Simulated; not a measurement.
# How long does CCSD(T) take for C5H5F3?

C5H5F3 (SMILES C=CC(=C)C(F)(F)F) has 13 atoms, and is taken here as neutral and with spin multiplicity 1. A run at the CCSD(T)/def2-SVP level (137 basis functions) needed 65 s, on 2 threads of an Arm Neoverse V2. Every run below took under five minutes.

Neighbour distances: C–F 1.33 to 1.34 Å, C–C 1.34 to 1.51 Å, C–H 1.09 to 1.10 Å. Single points, computed with an electronic-structure code. Hardware for each run: 2 threads of an Arm Neoverse V2.
- MP2 (def2-TZVPP, 318 functions; 8 frozen orbitals): 16 s; energy −492.28143 hartree, correlation energy −1.53645 hartree
- CCSD(T) (def2-SVP, 137 functions; 8 frozen orbitals): 65 s; energy −491.44723 hartree, correlation energy −1.28915 hartree

No ratio is drawn from the two times, since the runs differ in settings.

Another geometry was used too. Neighbour distances: C–F 1.34 to 1.35 Å, C–C 1.33 to 1.51 Å, C–H 1.08 Å. Single point, run with an electronic-structure code. Settings: def2-SVP (137 functions); no search from other starts. r²SCAN-D4 took 3.3 s on 2 threads of an Arm Neoverse V2. Result: energy −492.42605 hartree, HOMO–LUMO gap 4.39 eV.

The CCSD(T)/def2-SVP run was launched with `dft run input.yaml --threads 2 --pin off --max-ram 5220MiB --events-out events.jsonl --progress --plain --runs-dir runs`.

Each time is the wall time of a single run on a shared host, where other jobs can slow it. The program was a development build of December 2026, and later builds may differ in speed. Unless noted, its times include a search for a lower state from other starts. Results belong to these settings; their convergence is not shown here.
